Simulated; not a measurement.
# How long does CCSD(T) take for C4H7BO3S?

C4H7BO3S (SMILES O=CC1(SB(O)O)CC1) has 16 atoms, and is taken here as neutral and with spin multiplicity 1. A run at the CCSD(T)/def2-SVP level (165 basis functions) took 81 s, on 4 threads of an Arm Neoverse V1. Every run below took under five minutes.

Neighbour distances include: C–S 1.82 Å, B–S 1.87 Å, C–O 1.21 Å, B–O 1.35 to 1.36 Å. Single points, run with an electronic-structure code. Each run used 4 threads of an Arm Neoverse V1.

| Method | Basis | Energy (hartree) | Correlation energy (hartree) | Wall time | Notes |
| --- | --- | --- | --- | --- | --- |
| MP2 | def2-TZVPP (388 functions) | −804.25914 | −1.63028 | 16 s | 13 frozen orbitals |
| CCSD(T) | def2-SVP (165 functions) | −803.42356 | −1.40274 | 81 s | 13 frozen orbitals |

No ratio is drawn from the two times, since the runs differ in settings.

Another geometry was used too. Neighbour distances include: C–S 1.81 Å, B–S 1.83 Å, C–O 1.20 Å, B–O 1.34 to 1.35 Å. Single point, computed with an electronic-structure code. Settings: def2-SVP (165 functions); no search from other starts. r²SCAN-D4 took 2.6 s on 4 threads of an Arm Neoverse V1. Result: energy −804.78475 hartree.

The CCSD(T)/def2-SVP run was launched with `dft run input.yaml --threads 4 --pin off --max-ram 7830MiB --events-out events.jsonl --progress --plain --runs-dir runs`.

Each time is the wall time of a single run on a host shared with other jobs, which makes it rough. The times of the program are those of a development build of December 2026. Unless noted, its times include a search for a lower state from other starts. Results belong to these settings; their convergence is not shown here.
